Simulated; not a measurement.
# How long does PBE0 take for MoHO2ClF2?

MoHO2ClF2 has 7 atoms, and is taken here with a charge of +1 and with spin multiplicity 2. A run at the PBE0/def2-TZVPD level (255 basis functions) needed 61 s, on 2 threads of an Arm Neoverse V2.

Neighbour distances: Mo–Cl 2.30 Å, Mo–F 1.84 to 1.85 Å, Mo–O 1.64 to 1.84 Å, O–H 0.97 Å. Single point, computed with an electronic-structure code. Settings: def2-TZVPD (255 functions); unrestricted; core potential. PBE0 took 61 s on 2 threads of an Arm Neoverse V2. Result: energy −878.58370 hartree.

Another geometry was used too. Neighbour distances: Mo–Cl 2.28 Å, Mo–F 1.85 Å, Mo–O 1.64 to 1.85 Å, O–H 0.96 Å. Single point with forces, computed with an electronic-structure code. Settings: cc-pVTZ-DK (245 functions); unrestricted. PBEsol-D3(BJ) took 22 s on 4 threads of an Arm Neoverse V2. Result: energy −4856.10124 hartree.

The PBE0/def2-TZVPD run was launched with `dft run input.yaml --threads 2 --pin off --max-ram 5220MiB --events-out events.jsonl --progress --plain --runs-dir runs`.

Times are wall-clock times, each measured once on a host shared with other jobs, which makes it rough. The times of the program are those of a development build of December 2026. Unless noted, its times include a search for a lower state from other starts. The results hold for the settings shown, and need not be converged.
